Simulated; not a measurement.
# What PBE and CCSD(T) cost for ZnCl2

ZnCl2 has 3 atoms, and is taken here as neutral and with spin multiplicity 3, which need not be its ground state. A run at the CCSD(T)/def2-TZVPP level (148 basis functions) needed 20 s, on 4 threads of an Arm Neoverse V1, building on an earlier run.

Neighbour distances: Zn–Cl 2.35 Å. Single points, run with an electronic-structure code. Settings: unrestricted; no search from other starts; started from an earlier run. Hardware for each run: 4 threads of an Arm Neoverse V1.

| Method | Basis | Energy (hartree) | Correlation energy (hartree) | Wall time | Notes |
| --- | --- | --- | --- | --- | --- |
| LDA | def2-TZVP (122 functions) | −2693.94019 | – | 0.75 s |  |
| PBE-D4 | def2-TZVP (122 functions) | −2699.17066 | – | 1.4 s |  |
| r²SCAN-D4 | def2-TZVP (122 functions) | −2699.73632 | – | 4.3 s |  |
| BHLYP-D4 | def2-TZVP (122 functions) | −2699.76804 | – | 2.8 s |  |
| HSE06-D4 | def2-TZVP (122 functions) | −2699.24061 | – | 2.6 s |  |
| r²SCANh-D4 | def2-TZVP (122 functions) | −2699.71682 | – | 4.9 s |  |
| MP2 | def2-TZVP (122 functions) | −2697.58614 | −0.76152 | 1.4 s | 19 frozen orbitals |
| RPA@PBE | def2-TZVP (122 functions) | −2697.87937 | −1.12279 | 2.2 s | 19 frozen orbitals |
| CCSD(T) | def2-TZVPP (148 functions) | −2697.69615 | −0.87119 | 20 s | 19 frozen orbitals |

No ratio to PBE-D4/def2-TZVP is drawn for the higher levels, because of different settings or a start from an earlier run.

The CCSD(T)/def2-TZVPP run was launched with `dft run in.yaml --threads 4 --pin off --events-out ev --progress --plain --max-ram 3916MiB`.

Each time is the wall time of a single run on a host shared with other jobs, which makes it rough. The times of the program are those of a development build of December 2026. The results hold for the settings shown, and need not be converged.
